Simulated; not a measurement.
# CH3FS2 at 2 levels of theory: results, times and hardware

CH3FS2 (SMILES F.[H][S+]=C[S-]) has 7 atoms, and is taken here as neutral and with spin multiplicity 1. A run at the r²SCAN-D4/def2-SVP level (79 basis functions) finished in 1.9 s, on 1 thread of an Arm Neoverse V1. Every run below took under ten seconds.

Neighbour distances: C–S 1.63 to 1.71 Å, S–H 1.34 Å, F–H 0.96 Å, C–H 1.08 Å. No bond of normal length joins CH2S2 and HF, which come within 2.04 Å. Single points, run with an electronic-structure code. Each one ran with 1 thread of an Arm Neoverse V1.
- r²SCAN-D4 (def2-SVP, 79 functions; no search from other starts): 1.9 s; energy −935.64761 hartree
- HF (STO-3G, 31 functions): 0.16 s; energy −923.44144 hartree

No cost ratio is given, since the runs differ in settings.

The r²SCAN-D4/def2-SVP run was launched with `dft run input.yaml --threads 1 --pin off --max-ram 2610MiB --events-out events.jsonl --progress --plain --runs-dir runs`.

Times are wall-clock times, each measured once on a shared host, where other jobs can slow it. The program was a development build of December 2026, and later builds may differ in speed. Unless noted, its times include a search for a lower state from other starts. Results belong to these settings; their convergence is not shown here.
